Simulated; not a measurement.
# Timings for C4H4O2Ti: HF and r²SCAN

C4H4O2Ti has 11 atoms, and is taken here as neutral and with spin multiplicity 3, which need not be its ground state. A run at the r²SCAN-D4/def2-SVP level (135 basis functions) needed 12 s, on 2 threads of an Arm Neoverse V2.

Neighbour distances include: Ti–O 1.70 Å, Ti–C 2.10 to 2.44 Å, C–C 1.22 to 1.41 Å, O–H 0.96 Å. Single points, run with an electronic-structure code. Settings: unrestricted. Each one ran with 2 threads of an Arm Neoverse V2.
- r²SCAN-D4 (def2-SVP, 135 functions; no search from other starts): 12 s; energy −1154.12562 hartree
- HF (STO-3G, 52 functions): 3.6 s; energy −1139.35321 hartree

No cost ratio is given, since the runs differ in settings. ⟨S²⟩ of the unrestricted determinant reaches 2.71, against 2.00 for a pure spin state.

The r²SCAN-D4/def2-SVP run was launched with `dft run input.yaml --threads 2 --pin off --max-ram 6090MiB --events-out events.jsonl --progress --plain --runs-dir runs`.

Each time is the wall time of a single run on a host shared with other jobs, which makes it rough. The times of the program are those of a development build of December 2026. Unless noted, its times include a search for a lower state from other starts. Results belong to these settings; their convergence is not shown here.
